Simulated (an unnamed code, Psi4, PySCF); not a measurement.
C2H5S at 12 levels of theory: results, times and hardware

C2H5S (SMILES [CH2-]SC) has 8 atoms, and is taken here with a charge of −1 and with spin multiplicity 1. A run at the CCSD(T)/def2-TZVPPD level (210 basis functions) took 67 s in the unnamed code, on 2 threads of an Arm Neoverse V1.

Neighbour distances: C–S 1.73 to 1.83 Å, C–H 1.09 to 1.10 Å. Single points, computed with the unnamed code. Settings: def2-TZVPPD (210 functions). Hardware for each run: 2 threads of an Arm Neoverse V1.

Method     Energy (hartree)  Correlation energy (hartree)  HOMO–LUMO gap (eV)  Wall time  Notes
PBE-D4     −477.13920        –                             –                   2.6 s
r²SCAN-D4  −477.33571        –                             –                   4.9 s
B3LYP-D4   −477.44993        –                             –                   3.5 s
PBE0-D4    −477.17876        –                             3.08                3.4 s
ωB97M-V    −477.34041        –                             –                   12 s
CCSD(T)    −476.76279        −0.62176                      –                   67 s       7 frozen orbitals

On like hardware and at like settings, r²SCAN-D4 took about 1.9 times as long as PBE-D4, ωB97M-V about 4.5 times and CCSD(T) about 26 times. The highest filled level lies above zero in at least one run, where the extra charge is then held only by the finite basis.

Another geometry was used too. Neighbour distances: C–S 1.76 to 1.87 Å, C–H 1.09 to 1.11 Å. Single points with forces, run with PySCF 2.14.0. Hardware for each run: 1 thread of an Intel Xeon 6975P-C (Granite Rapids).

Method  Basis                    Energy (hartree)  Correlation energy (hartree)  HOMO–LUMO gap (eV)  Notes
PBE     6-31+G* (68 functions)   −477.06042        –                             2.08
HF      def2-SVP (71 functions)  −475.89159        –                             10.75
PBE0    def2-SVP (71 functions)  −476.92022        –                             5.27
MP2     3-21G (41 functions)     −473.89604        −0.23933                      –                   7 frozen orbitals

No ratio to PBE/6-31+G* is drawn for PBE0/def2-SVP or MP2/3-21G, since the runs differ in settings. The highest filled level lies above zero in at least one run, where the extra charge is then held only by the finite basis.

The geometry is the same as just above. Single points, computed with Psi4 1.11. Settings: aug-cc-pVDZ (118 functions).

Method   Energy (hartree)  Correlation energy (hartree)  HOMO–LUMO gap (eV)  Hardware                                       Notes
M06-L    −477.35843        –                             1.69                1 thread, Intel Xeon 6975P-C (Granite Rapids)
TPSSh    −477.40358        –                             1.89                1 thread, Intel Xeon 6975P-C (Granite Rapids)
CCSD(T)  −476.63654        −0.53031                      –                   1 thread, AMD EPYC 9R45 (Zen 5)                7 frozen orbitals

With matching settings and hardware, TPSSh took about as long as M06-L. No ratio to M06-L is drawn for CCSD(T), since the runs differ in hardware and settings. The highest filled level lies above zero in at least one run, where the extra charge is then held only by the finite basis.

The CCSD(T)/def2-TZVPPD run was launched with:
    dft run in.yaml --threads 2 --pin off --events-out ev --progress --plain --max-ram 4352MiB

Each time is the wall time of a single run on a shared host, where other jobs can slow it. The unnamed code was a development build of December 2026, and later builds may differ in speed. Unless noted, its times include a search for a lower state from other starts. Results belong to these settings; their convergence is not shown here.
